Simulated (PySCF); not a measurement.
# C2H10GeO2Si2 at 2 levels of theory: results, times and hardware

C2H10GeO2Si2 (SMILES CC(=O)O[SiH2][SiH2][GeH3]) has 17 atoms, and is taken here as neutral and with spin multiplicity 1. A TDDFT calculation at the B3LYP/def2-SVPD level (252 basis functions) took 70 s in PySCF, on 1 thread of an Arm Neoverse V2. Every run below took under five minutes.

Neighbour distances include: Ge–Si 2.38 Å, Si–Si 2.34 Å, Si–O 1.73 Å, C–O 1.21 to 1.33 Å. TDDFT calculation with polarisability, computed with PySCF 2.14.0 (with in-house routines). Settings: def2-SVPD (252 functions); density fitting; continuum solvent, chloroform. B3LYP (6 singlets) took 70 s on 1 thread of an Arm Neoverse V2. Result: lowest singlet excitation 5.81 eV, HOMO–LUMO gap 7.12 eV.

The geometry is the same as above. NMR calculation, computed with PySCF 2.14.0 (with in-house routines). Settings: pcSseg-1 (207 functions); density fitting; continuum solvent, water. PBE0 took 42 s on 1 thread of an Arm Neoverse V2. Result: mean C shielding 82.6 ppm, mean H shielding 27.79 ppm, HOMO–LUMO gap 7.75 eV.

Each time is the wall time of a single run on a host shared with other jobs, which makes it rough. Results belong to these settings; their convergence is not shown here.
